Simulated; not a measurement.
# How long does PBE0 take for Sn4F6?

Sn4F6 has 10 atoms, and is taken here with a charge of +1 and with spin multiplicity 2. A run at the PBE0-D4/def2-TZVP level (386 basis functions) needed 54 s, on 4 threads of an Arm Neoverse V2, building on an earlier run.

Neighbour distances: Sn–F 2.16 to 2.19 Å. Single points, computed with an electronic-structure code. Settings: def2-TZVP (386 functions); unrestricted; no search from other starts; core potential; started from an earlier run. Each one ran with 4 threads of an Arm Neoverse V2.

| Method | Energy (hartree) | Wall time | Notes |
| --- | --- | --- | --- |
| PBE-D4 | −1456.18052 | 22 s | also forces |
| r²SCAN-D4 | −1456.79914 | 43 s |  |
| PBE0-D4 | −1456.16227 | 54 s |  |

No ratio to PBE-D4 is drawn for r²SCAN-D4 or PBE0-D4, since the runs differ in settings.

The PBE0-D4 run was launched with `dft run in.yaml --threads 4 --pin off --events-out ev --progress --plain --max-ram 6963MiB`.

Each time is the wall time of a single run on a shared host, where other jobs can slow it. The times of the program are those of a development build of December 2026. Results belong to these settings; their convergence is not shown here.
